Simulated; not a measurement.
# What r²SCAN and CCSD(T) cost for SnGeH3ClF

SnGeH3ClF (SMILES [F][GeH]([Cl])[SnH2]) has 7 atoms, and is taken here as neutral and with spin multiplicity 2. A run at the CCSD(T)/def2-SVP level (105 basis functions) needed 60 s, on 2 threads of an Arm Neoverse V2. Every run below took under five minutes.

Neighbour distances include: Sn–Ge 2.62 Å, Ge–Cl 2.17 Å, Ge–F 1.75 Å, Sn–H 1.72 to 1.73 Å. Single points, run with an electronic-structure code. Settings: unrestricted; core potential. Each one ran with 2 threads of an Arm Neoverse V2.

| Method | Basis | Energy (hartree) | Correlation energy (hartree) | Wall time | Notes |
| --- | --- | --- | --- | --- | --- |
| MP2 | def2-TZVPP (213 functions) | −2850.52461 | −0.99694 | 12 s | 19 frozen orbitals |
| CCSD(T) | def2-SVP (105 functions) | −2849.64982 | −0.68625 | 60 s | 19 frozen orbitals |

No cost ratio is given, since the runs differ in settings.

Another geometry was used too. Neighbour distances include: Sn–Ge 2.76 Å, Ge–Cl 2.11 Å, Ge–F 1.80 Å, Sn–H 1.77 Å. Single point, computed with an electronic-structure code. Settings: def2-SVP (105 functions); unrestricted; no search from other starts; core potential. r²SCAN-D4 took 5.1 s on 2 threads of an Arm Neoverse V2. Result: energy −2852.69509 hartree.

The CCSD(T)/def2-SVP run was launched with `dft run input.yaml --threads 2 --pin off --max-ram 4350MiB --events-out events.jsonl --progress --plain --runs-dir runs`.

Each time is the wall time of a single run on a shared host, where other jobs can slow it. The program was a development build of December 2026, and later builds may differ in speed. Unless noted, its times include a search for a lower state from other starts. The results hold for the settings shown, and need not be converged.
